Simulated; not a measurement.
# Timings for CH6B2Si: PBE, CCSD(T) and more

CH6B2Si has 10 atoms, and is taken here as neutral and with spin multiplicity 1. A run at the CCSD(T)/def2-TZVPP level (219 basis functions) finished in 22 s, on 2 threads of an AMD EPYC 9R45 (Zen 5). Every run below took under a minute.

Neighbour distances: B–C 1.37 Å, B–B 2.00 Å, Si–H 1.48 to 1.49 Å, B–H 1.18 Å. No bond of normal length joins CH2B2 and SiH4, which come within 3.15 Å. Single points, computed with an electronic-structure code. Settings: def2-TZVPP (219 functions). Each run used 2 threads of an AMD EPYC 9R45 (Zen 5).

| Method | Energy (hartree) | Correlation energy (hartree) | HOMO–LUMO gap (eV) | Wall time | Notes |
| --- | --- | --- | --- | --- | --- |
| PBE-D4 | −380.52588 | – | – | 1.0 s |  |
| r²SCAN-D4 | −380.73315 | – | – | 1.6 s |  |
| B3LYP-D4 | −380.87557 | – | – | 1.2 s |  |
| PBE0-D4 | −380.57263 | – | 6.89 | 1.2 s |  |
| ωB97M-V | −380.74647 | – | – | 3.6 s |  |
| CCSD(T) | −380.14812 | −0.55806 | – | 22 s | 8 frozen orbitals |

With matching settings and hardware, r²SCAN-D4 took about 1.6 times as long as PBE-D4, ωB97M-V about 3.6 times and CCSD(T) about 22 times.

The CCSD(T) run was launched with `dft run in.yaml --threads 2 --pin off --events-out ev --progress --plain --max-ram 4352MiB`.

Each time is the wall time of a single run on a host shared with other jobs, which makes it rough. The program was a development build of December 2026, and later builds may differ in speed. Unless noted, its times include a search for a lower state from other starts. Results belong to these settings; their convergence is not shown here.
